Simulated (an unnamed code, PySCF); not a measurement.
CH4AlClSi: results and run times by method

CH4AlClSi has 8 atoms, and is taken here with a charge of +1 and with spin multiplicity 2. A run at the M06-2X/def2-TZVP level (166 basis functions) finished in PySCF.

Neighbour distances include: Al–Cl 2.00 Å, Si–C 1.85 Å, Al–C 2.09 Å, Si–H 1.47 Å. Single points, run with the unnamed code. Settings: unrestricted. Each one ran with 2 threads of an Arm Neoverse V2.

Method     Basis                    Energy (hartree)  Wall time  Notes
r²SCAN-D4  def2-SVP (88 functions)  −1031.89749       3.3 s      no search from other starts
HF         STO-3G (36 functions)    −1018.78859       0.18 s

No cost ratio is given, since the runs differ in settings.

Neighbour distances include: Al–Cl 2.00 Å, Si–C 1.85 Å, Al–C 2.09 Å, Si–H 1.47 Å. Single point, run with PySCF 2.14.0 (with in-house routines). Settings: def2-TZVP (166 functions); unrestricted; density fitting; M06-2X. Result: energy −1032.31476 hartree.

The r²SCAN-D4/def2-SVP run was launched with:
    dft run input.yaml --threads 2 --pin off --max-ram 4350MiB --events-out events.jsonl --progress --plain --runs-dir runs

Times are wall-clock times, each measured once on a host shared with other jobs, which makes it rough. The times of the unnamed code are those of a development build of December 2026. Unless noted, its times include a search for a lower state from other starts. The results hold for the settings shown, and need not be converged.
